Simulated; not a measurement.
# Timings for MgF2: PBE and r²SCAN

The system is a crystal of composition MgF2. A run at the r²SCAN level (12 atoms, 6×4×6 k mesh) needed 3.8 min, on 1 thread of an Arm Neoverse V1. Every run below took under five minutes.

Cell: 12 atoms, space group Pbcn, edges of 4.662, 5.644 and 5.123 Å, angles of 90°, 11.23 Å³ per atom. Single points with forces, stress, bands on a path, DOS, populations and fields on a grid, computed with an electronic-structure code. Settings: a 6×4×6 k mesh; no spin polarisation. Each run used 1 thread of an Arm Neoverse V1.

| Method | Basis | Gap (eV) | Pressure (GPa) | Largest force (eV/Å) | Wall time |
| --- | --- | --- | --- | --- | --- |
| PBE | PAW, 420 eV | 7.02 | 0.0 | 0.001 | 2.3 min |
| r²SCAN | PAW, 500 eV | 7.92 | −4.7 | 0.051 | 3.8 min |

No cost ratio is given, since the runs differ in settings.

The r²SCAN run was launched with `dft run input.yaml --threads 1 --pin off --max-ram 2560MiB --backend cpu --events-out ev --progress --plain --runs-dir out`.

Each time is the wall time of a single run on a shared host, where other jobs can slow it. The program was a development build of December 2026, and later builds may differ in speed. Gaps are read on the k mesh, which can miss the band edges. Results belong to these settings; their convergence is not shown here.
